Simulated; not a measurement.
# Timings for Ga2H2: PBE, CCSDTQ and more

Ga2H2 has 4 atoms, and is taken here with a charge of +1 and with spin multiplicity 2. A run at the CCSDTQ/cc-pVDZ level (64 basis functions) took 26 s, on one NVIDIA H100 GPU and 2 threads of an AMD EPYC 7R13 (Zen 3).

Neighbour distances: Ga–Ga 2.48 Å, Ga–H 1.56 Å. Single points, computed with an electronic-structure code. Settings: unrestricted.

| Method | Basis | Energy (hartree) | Correlation energy (hartree) | Wall time | Hardware | Notes |
| --- | --- | --- | --- | --- | --- | --- |
| PBE | cc-pVTZ (114 functions) | −3850.08400 | – | 4.3 s | 1 × NVIDIA H100 + 2 threads, AMD EPYC 7R13 (Zen 3) |  |
| revPBE | cc-pVTZ (114 functions) | −3850.39691 | – | 6.0 s | 1 × NVIDIA H100 + 2 threads, AMD EPYC 7R13 (Zen 3) |  |
| r²SCAN | cc-pVTZ (114 functions) | −3850.64376 | – | 5.5 s | 1 × NVIDIA H100 + 2 threads, AMD EPYC 7R13 (Zen 3) |  |
| HF | cc-pVTZ (114 functions) | −3847.47017 | – | 4.4 s | 1 thread, AMD EPYC 7R13 (Zen 3) |  |
| B3LYP | cc-pVTZ (114 functions) | −3850.77967 | – | 3.3 s | 1 × NVIDIA H100 + 2 threads, AMD EPYC 7R13 (Zen 3) |  |
| PBE0 | cc-pVTZ (114 functions) | −3850.16500 | – | 5.5 s | 1 × NVIDIA H100 + 2 threads, AMD EPYC 7R13 (Zen 3) |  |
| ωB97M-V | cc-pVTZ (114 functions) | −3850.46072 | – | 5.5 s | 1 × NVIDIA H100 + 2 threads, AMD EPYC 7R13 (Zen 3) |  |
| B2PLYP | cc-pVTZ (114 functions) | −3849.84451 | – | 5.0 s | 1 × NVIDIA H100 + 2 threads, AMD EPYC 7R13 (Zen 3) | 28 frozen orbitals |
| RPA@PBE | cc-pVTZ (114 functions) | −3847.67065 | −0.24631 | 4.9 s | 1 × NVIDIA H100 + 2 threads, AMD EPYC 7R13 (Zen 3) | 28 frozen orbitals |
| CCSD(T) | cc-pVTZ (114 functions) | −3847.60016 | −0.12998 | 8.0 s | 1 × NVIDIA H100 + 2 threads, AMD EPYC 7R13 (Zen 3) | 28 frozen orbitals |
| CCSDT(Q) | cc-pVTZ (114 functions) | −3847.60101 | −0.13084 | 11 s | 1 × NVIDIA H100 + 2 threads, AMD EPYC 7R13 (Zen 3) | 28 frozen orbitals |
| CCSDTQ | cc-pVDZ (64 functions) | −3847.44348 | −0.11537 | 26 s | 1 × NVIDIA H100 + 2 threads, AMD EPYC 7R13 (Zen 3) | 28 frozen orbitals |

No ratio to PBE/cc-pVTZ is drawn for the higher levels, because of different settings or searches for a lower state. CCSDT(Q)/cc-pVTZ lies 0.85 millihartree below CCSD(T)/cc-pVTZ.

The CCSDTQ/cc-pVDZ run was launched with `dft run in.yaml --threads 2 --pin off --events-out ev --progress --plain --max-ram 24576MiB --backend cuda --devices 0, --max-vram 18GiB`.

Each time is the wall time of a single run on a host shared with other jobs, which makes it rough. Other jobs may have used the GPU too. The program was a development build of December 2026, and later builds may differ in speed. Unless noted, its times include a search for a lower state from other starts. The results hold for the settings shown, and need not be converged.
